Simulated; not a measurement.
# How long does PBE0 take for C6H6F2O4Ti?

C6H6F2O4Ti has 19 atoms, and is taken here with a charge of −1 and with spin multiplicity 2. A run at the PBE0-D4/def2-SVP level (229 basis functions) finished in 39 s, on 4 threads of an Arm Neoverse V1. Every run below took under a minute.

Neighbour distances include: Ti–F 1.76 Å, Ti–O 1.97 to 2.12 Å, C–O 1.26 to 1.28 Å, C–C 1.40 to 1.42 Å. Single points, computed with an electronic-structure code. Settings: def2-SVP (229 functions); unrestricted; no search from other starts. Hardware for each run: 4 threads of an Arm Neoverse V1.

| Method | Energy (hartree) | Wall time | Notes |
| --- | --- | --- | --- |
| BLYP-D4 | −1581.88458 | 13 s | started from an earlier run |
| PBE-D4 | −1580.98347 | 13 s | started from an earlier run |
| PBE0-D4 | −1580.97404 | 39 s |  |

No ratio to PBE-D4 is drawn for PBE0-D4, since the runs differ in settings. The highest filled level lies above zero in at least one run, where the extra charge is then held only by the finite basis.

The PBE0-D4 run was launched with `dft run in.yaml --threads 4 --pin off --events-out ev --progress --plain --max-ram 6963MiB`.

Each time is the wall time of a single run on a shared host, where other jobs can slow it. The program was a development build of December 2026, and later builds may differ in speed. Results belong to these settings; their convergence is not shown here.
